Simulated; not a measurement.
The cost of calculations on Rb3ScCl6

The system is a periodic cell of composition Rb3ScCl6. A relaxation of cell and atoms at the r²SCAN+rVV10 level (10 atoms, 4×4×4 k mesh) took 2.7 min, on 4 threads of an Arm Neoverse V1. Every run below took under five minutes.

Starting cell: 10 atoms, edges of 7.767, 7.767 and 8.033 Å, angles of 90.1°, 90.1° and 120°, 41.95 Å³ per atom. Relaxation of cell and atoms, computed with an electronic-structure code. Further output: fields on a grid. Settings: plane waves to 500 eV with PAW; a 4×4×4 k mesh; no spin polarisation. r²SCAN+rVV10 took 2.7 min on 4 threads of an Arm Neoverse V1. Result: relaxed volume 42.15 Å³/atom, gap 4.68 eV.

Starting cell: 10 atoms, space group C2, edges of 7.465, 7.465 and 7.466 Å, angles of 99.7°, 99.7° and 119.8°, 33.99 Å³ per atom. Relaxation of cell and atoms, run with an electronic-structure code. Settings: plane waves to 420 eV with PAW; a 4×4×4 k mesh; no spin polarisation. PBEsol took 3.8 min on 4 threads of an Arm Neoverse V1. Result: relaxed volume 41.95 Å³/atom, gap 4.24 eV.

The r²SCAN+rVV10 run was launched with:
    dft run input.yaml --threads 4 --pin off --max-ram 4608MiB --backend cpu --events-out ev --progress --plain --runs-dir out

Each time is the wall time of a single run on a shared host, where other jobs can slow it. The program was a development build of December 2026, and later builds may differ in speed. Gaps are read on the k mesh, which can miss the band edges. Results belong to these settings; their convergence is not shown here.
